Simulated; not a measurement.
# Timings for C36H26: PBE and PBE0

C36H26 (SMILES c1ccc(-c2ccc(-c3ccc(-c4ccc(-c5ccc(-c6ccccc6)cc5)cc4)cc3)cc2)cc1) has 62 atoms, and is taken here as neutral and with spin multiplicity 3, which need not be its ground state. A run at the PBE0-D4/def2-SVP level (634 basis functions) finished in 15 s, on one NVIDIA H100 GPU and 2 threads of an AMD EPYC 7R13 (Zen 3).

Neighbour distances: C–C 1.40 to 1.48 Å, C–H 1.10 Å. Single points, run with an electronic-structure code. Settings: def2-SVP (634 functions); unrestricted; no search from other starts; density fitting. Each run used one NVIDIA H100 GPU and 2 threads of an AMD EPYC 7R13 (Zen 3).

| Method | Energy (hartree) | Wall time | Notes |
| --- | --- | --- | --- |
| PBE-D4 | −1384.76932 | 13 s | started from an earlier run |
| PBE0-D4 | −1384.87874 | 15 s |  |

No ratio is drawn from the two times, since the runs differ in settings.

The PBE0-D4 run was launched with `dft run in.yaml --threads 2 --pin off --events-out ev --progress --plain --max-ram 32768MiB --backend cuda --devices 0, --max-vram 18GiB`.

Each time is the wall time of a single run on a host shared with other jobs, which makes it rough. Other jobs may have used the GPU too. The times of the program are those of a development build of December 2026. Results belong to these settings; their convergence is not shown here.
